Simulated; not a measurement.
# C3H3FLi at 2 levels of theory: results, times and hardware

C3H3FLi has 8 atoms, and is taken here with a charge of −1 and with spin multiplicity 1. A run at the r²SCAN-D4/def2-SVPD level (119 basis functions) needed 26 s, on 2 threads of an AMD EPYC (Zen 3). Every run below took under a minute.

Neighbour distances: C–C 1.28 to 1.33 Å, Li–C 1.97 to 2.16 Å, C–H 1.08 Å. No bond of normal length joins C3H3Li and F, which come within 9.48 Å. Single points, run with an electronic-structure code. Each run used 2 threads of an AMD EPYC (Zen 3).
- r²SCAN-D4 (def2-SVPD, 119 functions; no search from other starts): 26 s; energy −223.14728 hartree
- HF (STO-3G, 28 functions): 1.1 s; energy −218.85091 hartree

No cost ratio is given, since the runs differ in settings.

The r²SCAN-D4/def2-SVPD run was launched with `dft run input.yaml --threads 2 --pin off --max-ram 4350MiB --events-out events.jsonl --progress --plain --runs-dir runs`.

Times are wall-clock times, each measured once on a shared host, where other jobs can slow it. The program was a development build of December 2026, and later builds may differ in speed. Unless noted, its times include a search for a lower state from other starts. The results hold for the settings shown, and need not be converged.
